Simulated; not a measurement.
# What PBE and B3LYP cost for B3N3H6Cl6

B3N3H6Cl6 has 18 atoms, and is taken here with a charge of +1 and with spin multiplicity 2. A run at the B3LYP-D4/def2-SVP level (222 basis functions) finished in 19 s, on 4 threads of an Arm Neoverse V1, building on an earlier run.

Neighbour distances: B–Cl 1.81 to 1.85 Å, B–N 1.58 Å, N–H 1.02 Å. Single points, computed with an electronic-structure code. Settings: def2-SVP (222 functions); unrestricted; no search from other starts. Each one ran with 4 threads of an Arm Neoverse V1.
- PBE-D4 (started from an earlier run): 14 s; energy −3001.29629 hartree
- B3LYP-D4 (started from an earlier run): 19 s; energy −3002.82308 hartree
- PBE0-D4: 31 s; energy −3001.53505 hartree

No ratio to PBE-D4 is drawn for B3LYP-D4 or PBE0-D4, because of different settings or a start from an earlier run.

The B3LYP-D4 run was launched with `dft run in.yaml --threads 4 --pin off --events-out ev --progress --plain --max-ram 6963MiB`.

Each time is the wall time of a single run on a host shared with other jobs, which makes it rough. The times of the program are those of a development build of December 2026. Results belong to these settings; their convergence is not shown here.
